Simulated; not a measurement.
# C4H8Li at 2 levels of theory: results, times and hardware

C4H8Li (SMILES C[CH2]1->[Li]2[CH2][CH]21) has 13 atoms, and is taken here as neutral and with spin multiplicity 2. A run at the r²SCAN-D4/def2-SVP level (105 basis functions) needed 4.8 s, on 2 threads of an Arm Neoverse V1.

Neighbour distances: C–C 1.35 to 1.52 Å, Li–C 2.26 to 2.39 Å, C–H 1.08 to 1.11 Å. Single points, run with an electronic-structure code. Settings: unrestricted. Each run used 2 threads of an Arm Neoverse V1.
- r²SCAN-D4 (def2-SVP, 105 functions; no search from other starts): 4.8 s; energy −164.46795 hartree
- HF (STO-3G, 33 functions): 0.24 s; energy −161.55589 hartree

No cost ratio is given, since the runs differ in settings. ⟨S²⟩ of the unrestricted determinant reaches 0.93, against 0.75 for a pure spin state.

The r²SCAN-D4/def2-SVP run was launched with `dft run input.yaml --threads 2 --pin off --max-ram 4350MiB --events-out events.jsonl --progress --plain --runs-dir runs`.

Times are wall-clock times, each measured once on a host shared with other jobs, which makes it rough. The program was a development build of December 2026, and later builds may differ in speed. Unless noted, its times include a search for a lower state from other starts. The results hold for the settings shown, and need not be converged.
